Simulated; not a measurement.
# The cost of calculations on SnH2SeF

SnH2SeF (SMILES [F][SnH][SeH]) has 5 atoms, and is taken here as neutral and with spin multiplicity 4, which need not be its ground state. A run at the PBE-QIDH/def2-mTZVP level (97 basis functions) took 14 s, on 2 threads of an AMD EPYC 7R13 (Zen 3). Every run below took under a minute.

Neighbour distances: Sn–Se 2.63 Å, Sn–F 2.00 Å, Sn–H 1.95 Å, Se–H 1.59 Å. The geometry need not be a minimum. Single point with forces, run with an electronic-structure code. Settings: def2-TZVPP (157 functions); unrestricted; density fitting; core potential. revPBE took 7.0 s on 2 threads of an AMD EPYC 7R13 (Zen 3). Result: energy −2716.63262 hartree, dipole 2.74 D.

Another geometry was used too. Neighbour distances: Sn–Se 2.28 Å, Sn–F 1.96 Å, Se–H 1.55 Å. No bond of normal length joins SnHSeF and H, which come within 2.16 Å. The geometry need not be a minimum. Single point with forces, computed with an electronic-structure code. Settings: def2-mTZVP (97 functions); unrestricted; core potential. PBE-QIDH (14 frozen orbitals) took 14 s on 2 threads of an AMD EPYC 7R13 (Zen 3). Result: energy −2715.73814 hartree.

The PBE-QIDH/def2-mTZVP run was launched with `dft run in.yaml --threads 2 --pin off --events-out ev --progress --plain --max-ram 22528MiB --backend cpu`.

Each time is the wall time of a single run on a host shared with other jobs, which makes it rough. The times of the program are those of a development build of December 2026. Unless noted, its times include a search for a lower state from other starts. The results hold for the settings shown, and need not be converged.
